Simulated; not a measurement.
# ScGaN2: results and run times by method

The system is a crystal of composition ScGaN2. A run at the HSE06 level (4 atoms, 6×6×4 k mesh) took 83 s, on 4 threads of an Arm Neoverse N1. Every run below took under five minutes.

Cell: 4 atoms, space group P3m1, edges of 3.486, 3.486 and 4.988 Å, angles of 90°, 90° and 120°, 13.13 Å³ per atom. Single points with forces, stress and bands on a path, run with an electronic-structure code. Settings: no spin polarisation. Each run used 4 threads of an Arm Neoverse N1.

| Method | Basis | k mesh | Gap (eV) | Pressure (GPa) | Largest force (eV/Å) | Wall time |
| --- | --- | --- | --- | --- | --- | --- |
| PBE | PAW, 420 eV | 12×12×6 | 1.30 | −1.1 | 0.198 | 6.6 s |
| r²SCAN | PAW, 500 eV | 12×12×6 | 1.70 | −4.7 | 0.003 | 15 s |
| HSE06 | PAW, 420 eV | 6×6×4 | 2.48 | −5.2 | 0.060 | 83 s |

No ratio to PBE is drawn for r²SCAN or HSE06, since the runs differ in settings.

The HSE06 run was launched with `dft run input.yaml --threads 4 --pin off --max-ram 3686MiB --backend cpu --events-out ev --progress --plain --runs-dir out`.

Times are wall-clock times, each measured once on a shared host, where other jobs can slow it. The program was a development build of December 2026, and later builds may differ in speed. Gaps are read on the k mesh, which can miss the band edges. The results hold for the settings shown, and need not be converged.
